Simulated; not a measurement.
# What r²SCAN and MP2 cost for BGeNH9F

BGeNH9F (SMILES [BH3-][NH3+].[F][GeH3]) has 13 atoms, and is taken here as neutral and with spin multiplicity 1. A run at the MP2/def2-SVP level (119 basis functions) finished in 6.3 s, on 1 thread of an Intel Xeon at 2.5 GHz (Skylake/Cascade Lake). Every run below took under a minute.

Neighbour distances include: Ge–F 1.77 Å, B–N 1.64 Å, Ge–H 1.48 to 1.50 Å, N–H 1.01 Å. No bond of normal length joins GeH3F and BNH6, which come within 2.08 Å. Single points, run with an electronic-structure code. Each run used 1 thread of an Intel Xeon at 2.5 GHz (Skylake/Cascade Lake).
- r²SCAN-D3(BJ)-ATM (def2-TZVPD, 249 functions): 23 s; energy −2261.86296 hartree
- HF (def2-SVP, 119 functions): 5.1 s; energy −2258.79389 hartree
- B3LYP (def2-SVP, 119 functions): 7.5 s; energy −2261.53632 hartree
- B2PLYP (def2-SVP, 119 functions; 12 frozen orbitals): 14 s; energy −2260.92325 hartree
- MP2 (def2-SVP, 119 functions; 12 frozen orbitals): 6.3 s; energy −2259.52120 hartree, correlation energy −0.72731 hartree

On like hardware and at like settings, B2PLYP/def2-SVP took about 1.8 times as long as B3LYP/def2-SVP, and MP2/def2-SVP about 0.84 times. A ratio under one can come from fewer iterations or a quieter host.

The MP2/def2-SVP run was launched with `dft run input.yaml --threads 1 --pin off --max-ram 2610MiB --events-out events.jsonl --progress --plain --runs-dir runs`.

Each time is the wall time of a single run on a host shared with other jobs, which makes it rough. The program was a development build of December 2026, and later builds may differ in speed. Unless noted, its times include a search for a lower state from other starts. Results belong to these settings; their convergence is not shown here.
